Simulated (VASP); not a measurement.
# Lu2O2I2 at 2 levels of theory: results, times and hardware

The system is a slab of composition Lu2O2I2. A run at the r²SCAN level (6 atoms, 6×6×1 k mesh) took 46 min in VASP, with 1 MPI rank on an Intel Xeon.

Cell: 6 atoms, edges of 3.848, 3.848 and 35.904 Å, angles of 90°. Single points with forces and stress, run with VASP 6.6.1. Settings: a 6×6×1 k mesh; no spin polarisation. Each run used 1 MPI rank on an Intel Xeon.

| Method | Basis | Gap (eV) | Largest force (eV/Å) | Wall time |
| --- | --- | --- | --- | --- |
| PBE-D3(BJ) | PAW (I, Lu, O), 520 eV | 3.30 | 0.145 | 9.4 min |
| r²SCAN | PAW (I, Lu, O), 580 eV | 3.75 | 0.014 | 46 min |

No cost ratio is given, since the runs differ in settings. The time of r²SCAN includes a first step with PBE, which took 11 min.

Each step of the r²SCAN run was launched with `mpirun -np 1 vasp_std > vasp.out`.

Times are wall-clock times, each measured once on a shared host, where other jobs can slow it. Gaps lie between the cell's highest filled and lowest empty level on the k mesh. Results belong to these settings; their convergence is not shown here.
